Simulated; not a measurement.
# Zn8Al16O33: results and run times by method

The system is a supercell of composition Zn8Al16O33 with a charge of −1 per cell. A relaxation of the atoms at the HSE06 level (57 atoms, 1×1×1 shifted k mesh) needed 21 s, on one NVIDIA GB200 GPU and 8 threads of an Arm Neoverse V2.

Starting cell: 57 atoms, edges of 8.091 Å, angles of 90°, 9.29 Å³ per atom. Relaxation of the atoms, computed with an electronic-structure code. Further output: populations and analysis of states. Settings: plane waves to 420 eV with PAW; a 1×1×1 shifted k mesh; spin-polarised; symmetry off. HSE06 took 21 s on one NVIDIA GB200 GPU and 8 threads of an Arm Neoverse V2. Result: gap 3.64 eV, net moment 1.00 μB.

Starting cell: 57 atoms, edges of 8.091 Å, angles of 90°, 9.29 Å³ per atom. Its atoms' positions may differ from those above. Relaxation of the atoms, run with an electronic-structure code. Further output: populations. Settings: plane waves to 420 eV with PAW; a 1×1×1 shifted k mesh; spin-polarised; symmetry off. PBEsol took 8.5 s on one NVIDIA GB200 GPU and 8 threads of an Arm Neoverse V2. Result: gap 1.20 eV, net moment 1.00 μB.

The HSE06 run was launched with `dft run in.yaml --threads 8 --pin off --max-ram 118750MiB --runs-dir r --events-out ev --progress --plain --backend cuda --devices 0, --max-vram 170GiB`.

Each time is the wall time of a single run on a host shared with other jobs, which makes it rough. Other jobs may have used the GPU too. The times of the program are those of a development build of December 2026. With spin, its times can include a search for a lower state. Gaps lie between the cell's highest filled and lowest empty level on the k mesh. The 1×1×1 mesh is coarse, and a denser one would cost more. The results hold for the settings shown, and need not be converged.
